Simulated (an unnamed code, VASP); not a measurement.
# Cu12Br4Cl8: results and run times by method

The system is an interface cell of composition Cu12Br4Cl8. A run at the HSE06 level (24 atoms, 4×4×1 k mesh) finished in 14 s in the unnamed code, on one NVIDIA GB200 GPU and 8 threads of an Arm Neoverse V2.

Cell: 24 atoms, edges of 3.740, 3.740 and 38.124 Å, angles of 90°, 90° and 120°. Single point with forces, populations and analysis of states, run with the unnamed code. Settings: plane waves to 420 eV with PAW; a 4×4×1 k mesh; no spin polarisation. HSE06 took 14 s on one NVIDIA GB200 GPU and 8 threads of an Arm Neoverse V2. Result: gap 1.94 eV, largest force 0.072 eV/Å.

The cell is the same as above. Single point with forces, stress and fields on a grid, computed with VASP 6.6.1. Settings: plane waves to 520 eV with PAW (Br, Cl, Cu); a 6×6×1 k mesh; no spin polarisation; PBEsol. Result: gap 0.31 eV, largest force 0.017 eV/Å.

The HSE06 run was launched with `dft run in.yaml --threads 8 --pin off --max-ram 118750MiB --runs-dir r --events-out ev --progress --plain --backend cuda --devices 0, --max-vram 170GiB`.

Each time is the wall time of a single run on a shared host, where other jobs can slow it. Other jobs may have used the GPU too. The times of the unnamed code are those of a development build of December 2026. Gaps lie between the cell's highest filled and lowest empty level on the k mesh. Results belong to these settings; their convergence is not shown here.
